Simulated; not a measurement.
# The cost of calculations on Ba4O5

Ba4O5 has 9 atoms, and is taken here as neutral and with spin multiplicity 1. A run at the MP2/def2-TZVP level (315 basis functions) took 16 s, on 4 threads of an Arm Neoverse V1, building on an earlier run. Every run below took under a minute.

Neighbour distances: Ba–Ba 3.71 to 4.44 Å, Ba–O 2.24 to 2.61 Å, O–O 1.51 Å. Single points, run with an electronic-structure code. Settings: def2-TZVP (315 functions); no search from other starts; core potential; started from an earlier run. Hardware for each run: 4 threads of an Arm Neoverse V1.
- PBE-D4 (also forces): 9.5 s; energy −478.17046 hartree, HOMO–LUMO gap 0.81 eV, dipole 4.66 D
- r²SCAN-D4: 17 s; energy −478.30920 hartree, HOMO–LUMO gap 0.93 eV
- LC-ωPBE: 12 s; energy −478.27837 hartree, HOMO–LUMO gap 3.71 eV
- PBE0-D4: 15 s; energy −478.03400 hartree, HOMO–LUMO gap 1.53 eV
- r²SCANh-D4: 20 s; energy −478.22863 hartree, HOMO–LUMO gap 1.20 eV
- MP2 (5 frozen orbitals): 16 s; energy −476.97929 hartree, correlation energy −1.94242 hartree

No ratio to PBE-D4 is drawn for the higher levels, since the runs differ in settings.

The MP2 run was launched with `dft run in.yaml --threads 4 --pin off --events-out ev --progress --plain --max-ram 4787MiB`.

Times are wall-clock times, each measured once on a shared host, where other jobs can slow it. The times of the program are those of a development build of December 2026. Results belong to these settings; their convergence is not shown here.
